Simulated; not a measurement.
# TiH2OClF3 at 2 levels of theory: results, times and hardware

TiH2OClF3 has 8 atoms, and is taken here as neutral and with spin multiplicity 1. A geometry optimisation at the B3LYP/def2-SVP level (115 basis functions) took 46 s, on 2 threads of an Arm Neoverse V2. Every run below took under a minute.

Neighbour distances at the start: Ti–Cl 2.54 Å, Ti–F 1.72 Å, O–H 0.97 Å. No bond of normal length joins TiClF3 and H2O, which come within 2.63 Å. Geometry optimisation, computed with an electronic-structure code. Settings: def2-SVP (115 functions). B3LYP took 46 s on 2 threads of an Arm Neoverse V2. Result: energy −1685.40577 hartree, dipole 3.99 D.

Neighbour distances at the start: Ti–Cl 2.32 Å, Ti–F 1.71 to 1.72 Å, O–H 0.98 to 0.99 Å. No bond of normal length joins TiClF3 and H2O, which come within 2.34 Å. Geometry optimisation, computed with an electronic-structure code. Settings: def2-SVP (115 functions). LDA took 8.7 s on 4 threads of an Arm Neoverse V1. Result: energy −1679.43903 hartree, dipole 3.51 D.

The B3LYP run was launched with `dft run input.yaml --threads 2 --pin off --max-ram 3072MiB --backend cpu --events-out ev --progress --plain --runs-dir out`.

Each time is the wall time of a single run on a host shared with other jobs, which makes it rough. The times of the program are those of a development build of December 2026. Unless noted, its times include a search for a lower state from other starts. Results belong to these settings; their convergence is not shown here.
